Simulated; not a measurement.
# How long does CCSD(T) take for Rb4Cl3?

Rb4Cl3 has 7 atoms, and is taken here with a charge of +1 and with spin multiplicity 1. A run at the CCSD(T)/def2-SVP level (150 basis functions) finished in 62 s, on 4 threads of an Arm Neoverse V1, building on an earlier run. Every run below took under five minutes.

Neighbour distances: Rb–Rb 4.45 to 4.46 Å, Rb–Cl 3.10 to 3.19 Å. Single points, run with an electronic-structure code. Settings: no search from other starts; core potential; started from an earlier run. Each run used 4 threads of an Arm Neoverse V1.

| Method | Basis | Energy (hartree) | Correlation energy (hartree) | HOMO–LUMO gap (eV) | Wall time | Notes |
| --- | --- | --- | --- | --- | --- | --- |
| BLYP-D4 | def2-TZVP (243 functions) | −1477.14170 | – | 4.27 | 7.5 s |  |
| PBE-D4 | def2-TZVP (243 functions) | −1476.70203 | – | 4.45 | 7.0 s | also forces |
| r²SCAN-D4 | def2-TZVP (243 functions) | −1477.25414 | – | 5.43 | 14 s |  |
| B3LYP-D4 | def2-TZVP (243 functions) | −1477.38476 | – | 5.79 | 9.5 s |  |
| BHLYP-D4 | def2-TZVP (243 functions) | −1477.12806 | – | 7.86 | 9.5 s |  |
| PBE0-D4 | def2-TZVP (243 functions) | −1476.82121 | – | 6.33 | 10 s |  |
| MP2 | def2-TZVP (243 functions) | −1474.89402 | −0.86224 | – | 6.0 s | 15 frozen orbitals |
| CCSD(T) | def2-SVP (150 functions) | −1474.26261 | −0.68356 | – | 62 s | 15 frozen orbitals |

No ratio to PBE-D4/def2-TZVP is drawn for the higher levels, since the runs differ in settings.

The CCSD(T)/def2-SVP run was launched with `dft run in.yaml --threads 4 --pin off --events-out ev --progress --plain --max-ram 4787MiB`.

Each time is the wall time of a single run on a host shared with other jobs, which makes it rough. The times of the program are those of a development build of December 2026. The results hold for the settings shown, and need not be converged.
